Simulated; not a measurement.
# Timings for B31GeN32: PBE, HSE06 and more

The system is a supercell of composition B31GeN32 with a charge of +1 per cell. A run at the HSE06 level (64 atoms, 1×1×1 shifted k mesh) needed 5.9 s, on one NVIDIA GB200 GPU and 8 threads of an Arm Neoverse V2. Every run below took under ten seconds.

Cell: 64 atoms, edges of 7.212 Å, angles of 90°, 5.86 Å³ per atom. Single points with forces, populations and analysis of states, computed with an electronic-structure code. Settings: a 1×1×1 shifted k mesh; no spin polarisation; symmetry off.
- PBE (plane waves to 420 eV with PAW): 2.8 s on one NVIDIA H100 GPU and 2 threads of an AMD EPYC 7R13 (Zen 3); gap 5.83 eV, largest force 0.114 eV/Å
- r²SCAN (plane waves to 500 eV with PAW): 3.9 s on one NVIDIA H100 GPU and 2 threads of an AMD EPYC 7R13 (Zen 3); gap 6.40 eV, largest force 0.380 eV/Å
- HSE06 (plane waves to 420 eV with PAW): 5.9 s on one NVIDIA GB200 GPU and 8 threads of an Arm Neoverse V2; gap 7.26 eV, largest force 0.312 eV/Å

No ratio to PBE is drawn for r²SCAN or HSE06, since the runs differ in hardware or settings. The gap is 1.43 eV wider with HSE06 than with PBE.

The HSE06 run was launched with `dft run in.yaml --threads 8 --pin off --max-ram 118750MiB --runs-dir r --events-out ev --progress --plain --backend cuda --devices 0, --max-vram 170GiB`.

Each time is the wall time of a single run on a shared host, where other jobs can slow it. Other jobs may have used the GPU too. The program was a development build of December 2026, and later builds may differ in speed. Gaps lie between the cell's highest filled and lowest empty level on the k mesh. The 1×1×1 mesh is coarse, and a denser one would cost more. Results belong to these settings; their convergence is not shown here.
